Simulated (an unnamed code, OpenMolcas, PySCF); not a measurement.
# What PBE and CCSD(T) cost for Br2

Br2 (SMILES BrBr) has 2 atoms, and is taken here as neutral and with spin multiplicity 1. A run at the CCSD(T)/aug-cc-pVTZ level (118 basis functions) needed 12 s in the unnamed code, on 1 thread of an Intel Xeon 6975P-C (Granite Rapids). Every run below took under ten minutes.

Neighbour distances: Br–Br 2.28 Å. Single points, computed with the unnamed code.

| Method | Basis | Energy (hartree) | Correlation energy (hartree) | HOMO–LUMO gap (eV) | Wall time | Hardware | Notes |
| --- | --- | --- | --- | --- | --- | --- | --- |
| BLYP | aug-cc-pVTZ (118 functions) | −5148.45280 | – | 2.32 | 4.8 s | 1 thread, Intel Xeon 6975P-C (Granite Rapids) |  |
| PBE | aug-cc-pVTZ (118 functions) | −5147.62611 | – | 2.37 | 4.2 s | 1 thread, Intel Xeon 6975P-C (Granite Rapids) |  |
| r²SCAN | aug-cc-pVTZ (118 functions) | −5148.36271 | – | 2.73 | 7.2 s | 1 thread, Intel Xeon 6975P-C (Granite Rapids) |  |
| HF | aug-cc-pVTZ (118 functions) | −5144.91593 | – | 10.98 | 3.3 s | 1 thread, Intel Xeon 6975P-C (Granite Rapids) |  |
| HSE06 | aug-cc-pVTZ (118 functions) | −5147.80990 | – | 3.79 | 6.3 s | 1 thread, Intel Xeon 6975P-C (Granite Rapids) |  |
| PBE0 | aug-cc-pVTZ (118 functions) | −5147.80075 | – | 4.57 | 5.7 s | 1 thread, Intel Xeon 6975P-C (Granite Rapids) |  |
| ωB97M-V | aug-cc-pVTZ (118 functions) | −5148.10829 | – | 8.84 | 27 s | 1 thread, Intel Xeon 6975P-C (Granite Rapids) |  |
| B2PLYP | aug-cc-pVTZ (118 functions) | −5147.60488 | – | – | 7.2 s | 1 thread, Intel Xeon 6975P-C (Granite Rapids) | 18 frozen orbitals |
| MP2 | aug-cc-pVTZ (118 functions) | −5145.37847 | −0.46254 | – | 3.9 s | 1 thread, Intel Xeon 6975P-C (Granite Rapids) | 18 frozen orbitals |
| RPA@PBE | aug-cc-pVTZ (118 functions) | −5145.60471 | −0.71799 | – | 6.3 s | 1 thread, Intel Xeon 6975P-C (Granite Rapids) | 18 frozen orbitals |
| CCSD(T) | aug-cc-pVTZ (118 functions) | −5145.41599 | −0.50005 | – | 12 s | 1 thread, Intel Xeon 6975P-C (Granite Rapids) | 18 frozen orbitals |
| CCSDT | STO-3G (36 functions) | −5089.35192 | −0.02406 | – | 0.36 s | 1 thread, Arm Neoverse V2 | 18 frozen orbitals |
| CCSDT(Q) | STO-3G (36 functions) | −5089.35192 | −0.02406 | – | 0.46 s | 1 thread, Arm Neoverse V2 | 18 frozen orbitals |
| CCSDTQ | STO-3G (36 functions) | −5089.35192 | −0.02406 | – | 28 s | 1 thread, Arm Neoverse V2 | 18 frozen orbitals |
| full CI | STO-3G (36 functions) | −5089.35192 | – | – | 0.24 s | 1 thread, Arm Neoverse V2 | 18 frozen orbitals |

With matching settings and hardware, B2PLYP/aug-cc-pVTZ took about 1.7 times as long as PBE/aug-cc-pVTZ, MP2/aug-cc-pVTZ about as long and RPA@PBE/aug-cc-pVTZ about 1.5 times. No ratio to PBE/aug-cc-pVTZ is drawn for some of the others, since the runs differ in hardware or settings. MP2/aug-cc-pVTZ gives 92 % of the correlation energy of CCSD(T)/aug-cc-pVTZ.

Neighbour distances: Br–Br 2.28 Å. Single points, run with PySCF 2.14.0.

| Method | Basis | Energy (hartree) | Correlation energy (hartree) | HOMO–LUMO gap (eV) | Hardware | Notes |
| --- | --- | --- | --- | --- | --- | --- |
| PBE | aug-cc-pVTZ (118 functions) | −5147.62611 | – | 2.37 | 1 thread, Intel Xeon Platinum 8259CL (Cascade Lake) |  |
| r²SCAN | aug-cc-pVTZ (118 functions) | −5148.36271 | – | 2.73 | 1 thread, Intel Xeon Platinum 8259CL (Cascade Lake) |  |
| PBE0 | aug-cc-pVTZ (118 functions) | −5147.80075 | – | 4.56 | 1 thread, Intel Xeon Platinum 8259CL (Cascade Lake) |  |
| B2PLYP | aug-cc-pVTZ (118 functions) | −5147.60488 | – | – | 1 thread, Intel Xeon Platinum 8259CL (Cascade Lake) | 18 frozen orbitals |
| G₀W₀@TPSSh | aug-pc-2 (118 functions) | – | – | 8.99 | 1 thread, Arm Neoverse V1 |  |
| CCSD(T) | aug-cc-pVTZ (118 functions) | −5145.41599 | −0.50006 | – | 1 thread, Intel Xeon Platinum 8259CL (Cascade Lake) | 18 frozen orbitals |

The GW gap is that between quasiparticle levels.

Neighbour distances at the start: Br–Br 2.28 Å. Geometry optimisations, computed with the unnamed code.

| Method | Basis | Energy (hartree) | Correlation energy (hartree) | Wall time | Hardware | Notes |
| --- | --- | --- | --- | --- | --- | --- |
| PBE-D4 | def2-TZVPP (96 functions) | −5147.53424 | – | 2.5 s | 2 threads, Intel Xeon Platinum 8488C (Sapphire Rapids) |  |
| r²SCAN-D4 | def2-TZVPP (96 functions) | −5148.26988 | – | 4.8 s | 2 threads, Intel Xeon Platinum 8488C (Sapphire Rapids) |  |
| B3LYP-D4 | def2-TZVPP (96 functions) | −5148.36189 | – | 4.6 s | 2 threads, Intel Xeon Platinum 8488C (Sapphire Rapids) |  |
| B2PLYP | def2-TZVPP (96 functions) | −5147.53498 | – | 11 s | 2 threads, Intel Xeon Platinum 8488C (Sapphire Rapids) | 18 frozen orbitals |
| MP2 | def2-TZVPP (96 functions) | −5145.36794 | −0.54726 | 44 s | 1 thread, Intel Xeon at 2.5 GHz (Skylake/Cascade Lake) | 18 frozen orbitals |
| CCSD(T) | cc-pV(T+d)Z | −5145.39881 | −0.48390 | 91 s | 4 threads, AMD EPYC (Zen 3) | 18 frozen orbitals |

No ratio to PBE-D4/def2-TZVPP is drawn for the higher levels, because of different hardware or settings or possibly different numbers of steps.

Neighbour distances: Br–Br 2.28 Å. Single points, run with OpenMolcas 26.06. Settings: aug-cc-pVTZ (118 functions). Each one ran with 1 thread of an Intel Xeon Platinum 8488C (Sapphire Rapids).

| Method | Energy (hartree) | Correlation energy (hartree) | HOMO–LUMO gap (eV) | Notes |
| --- | --- | --- | --- | --- |
| PBE | −5147.62612 | – | 2.37 | also forces |
| r²SCAN | −5148.36285 | – | 2.73 | also forces |
| HF | −5144.91593 | – | 10.98 | also forces |
| B3LYP | −5148.45360 | – | 4.06 | also forces |
| B2PLYP | −5147.60489 | – | – | 18 frozen orbitals |
| MP2 | −5145.37847 | −0.46254 | – | 18 frozen orbitals |
| CCSD(T) | −5145.41599 | −0.50005 | – | 18 frozen orbitals; Cholesky decomposition |

On like hardware and at like settings, r²SCAN took about as long as PBE, and B3LYP about as long. No ratio to PBE is drawn for B2PLYP, MP2 or CCSD(T), since the runs differ in settings.

The CCSD(T)/aug-cc-pVTZ (unnamed code) run was launched with `dft run run.yaml --threads 1 --pin off --max-ram 3480MiB --events-out events.jsonl --progress --plain --runs-dir runs`.

Times are wall-clock times, each measured once on a shared host, where other jobs can slow it. The times of the unnamed code are those of a development build of December 2026. Unless noted, its times include a search for a lower state from other starts. Results belong to these settings; their convergence is not shown here.
